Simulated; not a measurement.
# What LDA and CCSD(T) cost for C2H4GaNO

C2H4GaNO (SMILES O=[C]1N[CH2][GaH]1) has 9 atoms, and is taken here as neutral and with spin multiplicity 1. A run at the CCSD(T)/def2-TZVPP level (228 basis functions) took 1.9 min, on 4 threads of an Arm Neoverse V2. Every run below took under five minutes.

Neighbour distances include: Ga–C 2.02 to 2.06 Å, C–O 1.20 Å, C–N 1.37 to 1.46 Å, Ga–H 1.56 Å. Single points, run with an electronic-structure code. Each run used 4 threads of an Arm Neoverse V2.

| Method | Basis | Energy (hartree) | Correlation energy (hartree) | HOMO–LUMO gap (eV) | Dipole (D) | Wall time | Notes |
| --- | --- | --- | --- | --- | --- | --- | --- |
| LDA | def2-TZVPP (228 functions) | −2128.78474 | – | 2.28 | – | 1.0 s |  |
| revPBE-D4 | def2-TZVPP (228 functions) | −2133.32621 | – | 2.40 | – | 1.8 s |  |
| B97M-V | def2-TZVPP (228 functions) | −2133.09903 | – | 2.68 | – | 6.5 s |  |
| r²SCAN-D4 | def2-TZVPP (228 functions) | −2133.37853 | – | 2.77 | 3.58 | 4.0 s | also forces |
| HSE06-D4 | def2-TZVPP (228 functions) | −2133.00542 | – | 3.61 | – | 2.5 s |  |
| PBE0-D4 | def2-TZVPP (228 functions) | −2133.01653 | – | 4.38 | – | 2.5 s |  |
| r²SCANh-D4 | def2-TZVPP (228 functions) | −2133.35382 | – | 3.53 | – | 4.1 s |  |
| B2PLYP | def2-TZVPP (228 functions) | −2132.97356 | – | – | – | 3.9 s | 13 frozen orbitals |
| MP2 | def2-QZVPP (437 functions) | −2131.99628 | −1.28341 | – | – | 16 s | 13 frozen orbitals |
| RPA@PBE | def2-TZVPP (228 functions) | −2132.11480 | −1.53052 | – | – | 3.9 s | 13 frozen orbitals |
| CCSD(T) | def2-TZVPP (228 functions) | −2131.70218 | −1.03862 | – | – | 1.9 min | 13 frozen orbitals |

At the same numerical settings on the same kind of machine, B2PLYP/def2-TZVPP took about 3.9 times as long as LDA/def2-TZVPP, RPA@PBE/def2-TZVPP about 3.9 times and CCSD(T)/def2-TZVPP about 120 times. No ratio to LDA/def2-TZVPP is drawn for r²SCAN-D4/def2-TZVPP or MP2/def2-QZVPP, since the runs differ in settings.

The CCSD(T)/def2-TZVPP run was launched with `dft run in.yaml --threads 4 --pin off --events-out ev --progress --plain --max-ram 10444MiB`.

Each time is the wall time of a single run on a shared host, where other jobs can slow it. The times of the program are those of a development build of December 2026. Unless noted, its times include a search for a lower state from other starts. The results hold for the settings shown, and need not be converged.
